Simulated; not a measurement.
# MoB at 12 levels of theory: results, times and hardware

MoB has 2 atoms, and is taken here as neutral and with spin multiplicity 4, which need not be its ground state. A run at the CCSDTQ/def2-SVP level (45 basis functions) took 89 s, on one NVIDIA H100 GPU and 2 threads of an AMD EPYC 7R13 (Zen 3).

Neighbour distances: Mo–B 1.77 Å. Single points, run with an electronic-structure code. Settings: def2-SVP (45 functions); core potential.

| Method | Energy (hartree) | Correlation energy (hartree) | Dipole (D) | Wall time | Hardware | Notes |
| --- | --- | --- | --- | --- | --- | --- |
| PBE | −92.77799 | – | – | 8.5 s | 1 thread, AMD EPYC 7R13 (Zen 3) | unrestricted |
| B97M-V | −92.80071 | – | – | 30 s | 1 thread, AMD EPYC 7R13 (Zen 3) | unrestricted |
| r²SCAN | −92.80654 | – | 4.08 | 24 s | 1 thread, AMD EPYC 7R13 (Zen 3) | unrestricted; also forces |
| HF | −92.00363 | – | – | 2.7 s | 1 thread, AMD EPYC 7R13 (Zen 3) | unrestricted |
| B3LYP | −92.81360 | – | – | 4.1 s | 1 thread, AMD EPYC 7R13 (Zen 3) | unrestricted |
| PBE0 | −92.74228 | – | 4.63 | 2.7 s | 1 thread, AMD EPYC 7R13 (Zen 3) | unrestricted; also forces |
| ωB97M-V | −92.67683 | – | 4.78 | 10 s | 1 thread, AMD EPYC 7R13 (Zen 3) | unrestricted; also forces |
| B2PLYP | −92.56955 | – | – | 6.5 s | 1 thread, AMD EPYC 7R13 (Zen 3) | 5 frozen orbitals; unrestricted |
| RPA@PBE | −92.31128 | −0.36355 | – | 9.0 s | 1 thread, AMD EPYC 7R13 (Zen 3) | 5 frozen orbitals; unrestricted |
| CCSD(T) | −92.21429 | −0.25220 | – | 15 s | 1 thread, AMD EPYC 7R13 (Zen 3) | 5 frozen orbitals; restricted open-shell; also forces |
| CCSDT(Q) | −92.21765 | −0.25556 | – | 36 s | 1 thread, AMD EPYC 7R13 (Zen 3) | 5 frozen orbitals; restricted open-shell |
| CCSDTQ | −92.21721 | −0.25512 | – | 89 s | 1 × NVIDIA H100 + 2 threads, AMD EPYC 7R13 (Zen 3) | 5 frozen orbitals; restricted open-shell |

No ratio to PBE is drawn for the higher levels, because of different hardware or settings or searches for a lower state. ⟨S²⟩ of the unrestricted determinant reaches 4.99, against 3.75 for a pure spin state. CCSDTQ lies 2.92 millihartree below CCSD(T). The T1 diagnostic reaches 0.057, so coupled cluster is less dependable here than usual.

The CCSDTQ run was launched with `dft run in.yaml --threads 2 --pin off --events-out ev --progress --plain --max-ram 16896MiB --backend cuda --devices 0, --max-vram 18GiB`.

Times are wall-clock times, each measured once on a shared host, where other jobs can slow it. Other jobs may have used the GPU too. The times of the program are those of a development build of December 2026. Unless noted, its times include a search for a lower state from other starts. Results belong to these settings; their convergence is not shown here.
